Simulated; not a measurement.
The cost of calculations on C27H17F3OS3

C27H17F3OS3 (SMILES COc1ccc(-c2ccc(-c3ccc(-c4ccc(-c5ccc(C(F)=C(F)F)cc5)s4)s3)s2)cc1) has 51 atoms, and is taken here as neutral and with spin multiplicity 3, which need not be its ground state. A run at the PBE0-D4/def2-SVP level (573 basis functions) took 22 s, on one NVIDIA H100 GPU and 2 threads of an AMD EPYC 7R13 (Zen 3). Every run below took under a minute.

Neighbour distances include: C–S 1.75 Å, C–F 1.32 to 1.36 Å, C–O 1.36 to 1.42 Å, C–C 1.36 to 1.46 Å. Single points, run with an electronic-structure code. Settings: def2-SVP (573 functions); unrestricted; no search from other starts; density fitting. Each one ran with one NVIDIA H100 GPU and 2 threads of an AMD EPYC 7R13 (Zen 3).

Method   Energy (hartree)  Wall time  Notes
PBE-D4   −2604.86875       9.5 s      started from an earlier run
PBE0-D4  −2605.01180       22 s

No ratio is drawn from the two times, since the runs differ in settings.

The PBE0-D4 run was launched with:
    dft run in.yaml --threads 2 --pin off --events-out ev --progress --plain --max-ram 32768MiB --backend cuda --devices 0, --max-vram 18GiB

Times are wall-clock times, each measured once on a shared host, where other jobs can slow it. Other jobs may have used the GPU too. The program was a development build of December 2026, and later builds may differ in speed. Results belong to these settings; their convergence is not shown here.
